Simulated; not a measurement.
# Timings for C2H5Al: HF and r²SCAN

C2H5Al (SMILES C[C][AlH2]) has 8 atoms, and is taken here as neutral and with spin multiplicity 3, which need not be its ground state. A run at the r²SCAN-D4/def2-SVP level (71 basis functions) needed 2.4 s, on 2 threads of an Intel Xeon at 2.5 GHz (Skylake/Cascade Lake). Every run below took under ten seconds.

Neighbour distances: Al–C 1.91 Å, C–C 1.45 Å, Al–H 1.55 Å, C–H 1.09 to 1.10 Å. Single points, run with an electronic-structure code. Settings: unrestricted. Hardware for each run: 2 threads of an Intel Xeon at 2.5 GHz (Skylake/Cascade Lake).
- r²SCAN-D4 (def2-SVP, 71 functions; no search from other starts): 2.4 s; energy −321.30719 hartree
- HF (STO-3G, 24 functions): 0.29 s; energy −316.63325 hartree

No cost ratio is given, since the runs differ in settings.

The r²SCAN-D4/def2-SVP run was launched with `dft run input.yaml --threads 2 --pin off --max-ram 4350MiB --events-out events.jsonl --progress --plain --runs-dir runs`.

Each time is the wall time of a single run on a host shared with other jobs, which makes it rough. The times of the program are those of a development build of December 2026. Unless noted, its times include a search for a lower state from other starts. The results hold for the settings shown, and need not be converged.
